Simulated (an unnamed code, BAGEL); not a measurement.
How long does B3LYP take for C2HBF?

C2HBF has 5 atoms, and is taken here with a charge of +1 and with spin multiplicity 1. A run at the B3LYP/6-311+G** level (94 basis functions) took 7.2 s in BAGEL, on 1 thread of an Arm Neoverse V1. Every run below took under ten seconds.

Neighbour distances: B–F 1.31 Å, C–C 1.20 Å, B–C 1.52 Å, B–H 1.17 Å. Single points, computed with BAGEL 1.2.2. Settings: 6-311+G** (94 functions); density fitting with qzvpp-jkfit. Each one ran with 1 thread of an Arm Neoverse V1.

Method  Energy (hartree)  HOMO–LUMO gap (eV)  Wall time
HF      −199.92759        10.10               1.6 s
B3LYP   −200.95823        1.48                7.2 s
PBE0    −200.71286        1.94                8.1 s

No ratio to HF is drawn for B3LYP or PBE0, because of a very short run.

Neighbour distances at the start: B–F 1.44 Å, C–C 1.44 Å, B–C 1.34 Å, B–H 1.15 Å. Geometry optimisation, computed with the unnamed code. Settings: def2-SVP (61 functions). PBE-D4 took 6.0 s on 2 threads of an Intel Xeon 6975P-C (Granite Rapids). Result: energy −200.67785 hartree.

The B3LYP/6-311+G** run was launched with:
    BAGEL_NUM_THREADS=1 BAGEL dft.json > dft.out

Each time is the wall time of a single run on a shared host, where other jobs can slow it. The unnamed code was a development build of December 2026, and later builds may differ in speed. Unless noted, its times include a search for a lower state from other starts. Results belong to these settings; their convergence is not shown here.
